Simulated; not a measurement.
# Ti3Si2 at 5 levels of theory: results, times and hardware

Ti3Si2 has 5 atoms, and is taken here as neutral and with spin multiplicity 3, which need not be its ground state. A run at the B2PLYP/def2-TZVP level (209 basis functions) took 3.5 min, on 4 threads of an Arm Neoverse V1, building on an earlier run.

Neighbour distances: Ti–Ti 2.54 Å, Ti–Si 2.44 Å. Single points, computed with an electronic-structure code. Settings: unrestricted; no search from other starts. Hardware for each run: 4 threads of an Arm Neoverse V1.
- PBE-D4 (def2-TZVP, 209 functions; started from an earlier run): 11 s; energy −3126.40874 hartree
- r²SCAN-D4 (def2-TZVP, 209 functions; started from an earlier run): 87 s; energy −3127.16500 hartree
- HF (STO-3G, 72 functions): 4.2 s; energy −3090.20618 hartree
- PBE0-D4 (def2-TZVP, 209 functions; started from an earlier run): 65 s; energy −3126.42358 hartree
- B2PLYP (def2-TZVP, 209 functions; 25 frozen orbitals; started from an earlier run): 3.5 min; energy −3126.48308 hartree

No ratio to PBE-D4/def2-TZVP is drawn for r²SCAN-D4/def2-TZVP, PBE0-D4/def2-TZVP or B2PLYP/def2-TZVP, because of a start from an earlier run. ⟨S²⟩ of the unrestricted determinant reaches 3.46, against 2.00 for a pure spin state.

The B2PLYP/def2-TZVP run was launched with `dft run in.yaml --threads 4 --pin off --events-out ev --progress --plain --max-ram 4787MiB`.

Each time is the wall time of a single run on a host shared with other jobs, which makes it rough. The program was a development build of December 2026, and later builds may differ in speed. Results belong to these settings; their convergence is not shown here.
